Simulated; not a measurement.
# C2H6GaNOSi at 11 levels of theory: results, times and hardware

C2H6GaNOSi has 12 atoms, and is taken here as neutral and with spin multiplicity 1. A run at the CCSD(T)/def2-TZVPP level (298 basis functions) needed 5.5 s, on one NVIDIA H100 GPU and 2 threads of an AMD EPYC 7R13 (Zen 3).

Neighbour distances include: Ga–Si 2.84 Å, Ga–O 1.84 Å, Ga–C 1.91 Å, Si–O 1.62 Å. Single points, run with an electronic-structure code. Each run used one NVIDIA H100 GPU and 2 threads of an AMD EPYC 7R13 (Zen 3).

| Method | Basis | Energy (hartree) | Correlation energy (hartree) | HOMO–LUMO gap (eV) | Dipole (D) | Wall time | Notes |
| --- | --- | --- | --- | --- | --- | --- | --- |
| BLYP-D4 | def2-TZVPP (298 functions) | −2424.32783 | – | 3.52 | – | 1.9 s |  |
| revPBE-D4 | def2-TZVPP (298 functions) | −2424.06585 | – | 3.61 | – | 2.1 s |  |
| B97M-V | def2-TZVPP (298 functions) | −2423.83108 | – | 3.89 | – | 2.6 s |  |
| r²SCAN-D4 | def2-TZVPP (298 functions) | −2424.15793 | – | 3.98 | 3.32 | 2.3 s | also forces |
| HSE06-D4 | def2-TZVPP (298 functions) | −2423.67886 | – | 4.66 | – | 2.2 s |  |
| LC-ωPBE | def2-TZVPP (298 functions) | −2423.82319 | – | 9.97 | – | 2.6 s |  |
| PBE0-D4 | def2-TZVPP (298 functions) | −2423.69713 | – | 5.42 | – | 1.7 s |  |
| B2PLYP | def2-TZVPP (298 functions) | −2423.65698 | – | – | – | 2.9 s | 18 frozen orbitals |
| MP2 | def2-QZVPP (567 functions) | −2422.35729 | −1.41603 | – | – | 5.5 s | 18 frozen orbitals |
| RPA@PBE | def2-TZVPP (298 functions) | −2422.55103 | −1.76297 | – | – | 3.0 s | 18 frozen orbitals |
| CCSD(T) | def2-TZVPP (298 functions) | −2422.06258 | −1.18049 | – | – | 5.5 s | 18 frozen orbitals |

No ratio to BLYP-D4/def2-TZVPP is drawn for the higher levels, because of different settings or a GPU on a shared host.

The CCSD(T)/def2-TZVPP run was launched with `dft run in.yaml --threads 2 --pin off --events-out ev --progress --plain --max-ram 20480MiB --backend cuda --devices 0, --max-vram 18GiB`.

Each time is the wall time of a single run on a host shared with other jobs, which makes it rough. Other jobs may have used the GPU too. The program was a development build of December 2026, and later builds may differ in speed. Unless noted, its times include a search for a lower state from other starts. Results belong to these settings; their convergence is not shown here.
